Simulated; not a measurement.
# How long does CCSD(T) take for C4H5ClSSi?

C4H5ClSSi (SMILES S[SiH]1C=CC=C1Cl) has 12 atoms, and is taken here as neutral and with spin multiplicity 1. A run at the CCSD(T)/def2-SVP level (135 basis functions) took 26 s, on 2 threads of an Intel Xeon Platinum 8488C (Sapphire Rapids).

Neighbour distances include: Si–S 2.15 Å, C–Cl 1.73 Å, Si–C 1.88 to 1.90 Å, C–C 1.35 to 1.49 Å. Single points, run with an electronic-structure code. Each run used 2 threads of an Intel Xeon Platinum 8488C (Sapphire Rapids).
- MP2 (def2-TZVPP, 320 functions; 19 frozen orbitals): 16 s; energy −1301.54099 hartree, correlation energy −1.10636 hartree
- CCSD(T) (def2-SVP, 135 functions; 19 frozen orbitals): 26 s; energy −1300.83625 hartree, correlation energy −0.97361 hartree

No cost ratio is given, since the runs differ in settings.

Another geometry was used too. Neighbour distances include: Si–S 2.15 Å, C–Cl 1.71 Å, Si–C 1.88 to 1.91 Å, C–C 1.34 to 1.45 Å. Single point, run with an electronic-structure code. Settings: def2-SVP (135 functions); no search from other starts. r²SCAN-D4 took 2.2 s on 2 threads of an Intel Xeon Platinum 8488C (Sapphire Rapids). Result: energy −1302.66729 hartree, HOMO–LUMO gap 3.00 eV.

The CCSD(T)/def2-SVP run was launched with `dft run input.yaml --threads 2 --pin off --max-ram 5220MiB --events-out events.jsonl --progress --plain --runs-dir runs`.

Times are wall-clock times, each measured once on a shared host, where other jobs can slow it. The times of the program are those of a development build of December 2026. Unless noted, its times include a search for a lower state from other starts. Results belong to these settings; their convergence is not shown here.
